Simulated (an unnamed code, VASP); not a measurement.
# PBE and HSE06 for CuSi54

The system is a supercell of composition CuSi54 with a charge of −1 per cell. A run at the HSE06 level (55 atoms, 1×1×1 shifted k mesh) finished in VASP, with 1 MPI rank on an Intel Xeon (Emerald Rapids).

Cell: 55 atoms, edges of 11.603 Å, angles of 60°, 20.08 Å³ per atom. Single points with forces, computed with the unnamed code. Settings: a 2×2×2 shifted k mesh; no spin polarisation. Each run used 8 threads of an AMD EPYC 7R43 (Zen 3).

| Method | Basis | Gap (eV) | Largest force (eV/Å) | Wall time | Notes |
| --- | --- | --- | --- | --- | --- |
| PBE | PAW (an earlier set), 420 eV | 0.25 | 0.004 | 17 s | started from an earlier run; also populations and analysis of states |
| r²SCAN | PAW (an earlier set), 500 eV | 0.26 | 0.128 | 30 s |  |

No ratio is drawn from the two times, since the runs differ in settings.

The cell is the same as above. Single point with forces, stress and fields on a grid, run with VASP 6.6.1. Settings: plane waves to 400 eV with PAW (Cu, Si); a 1×1×1 shifted k mesh; no spin polarisation; symmetry off; HSE06 (PRECFOCK = Fast) with 1 MPI rank on an Intel Xeon (Emerald Rapids). Result: largest force 0.406 eV/Å.

HSE06 includes a first step with PBE.

Each step of the HSE06 run was launched with `mpirun -np 1 vasp_std > vasp.out`.

Each time is the wall time of a single run on a shared host, where other jobs can slow it. The times of the unnamed code are those of a development build of December 2026. Gaps lie between the cell's highest filled and lowest empty level on the k mesh. The results hold for the settings shown, and need not be converged.
